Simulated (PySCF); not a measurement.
# C3H3F5O at 2 levels of theory: results, times and hardware

C3H3F5O (SMILES COC(F)(F)C(F)(F)F) has 12 atoms, and is taken here as neutral and with spin multiplicity 1. A TDDFT calculation at the PBE0/def2-SVPD level (222 basis functions) finished in 42 s in PySCF, on 1 thread of an Arm Neoverse V1.

Neighbour distances: C–F 1.33 to 1.36 Å, C–O 1.33 to 1.44 Å, C–C 1.55 Å, C–H 1.09 Å. TDDFT calculations with polarisability, run with PySCF 2.14.0 (with in-house routines). Settings: def2-SVPD (222 functions); density fitting. Hardware for each run: 1 thread of an Arm Neoverse V1.

| Method | Lowest singlet excitation (eV) | HOMO–LUMO gap (eV) | Wall time | Notes |
| --- | --- | --- | --- | --- |
| PW91 | 7.72 | 7.70 | 22 s | 1 singlet and 5 triplets; Tamm–Dancoff; continuum solvent, chloroform |
| PBE0 | 9.09 | 10.37 | 42 s | 6 singlets and 2 triplets |

No cost ratio is given, since the runs differ in settings.

Times are wall-clock times, each measured once on a shared host, where other jobs can slow it. The results hold for the settings shown, and need not be converged.
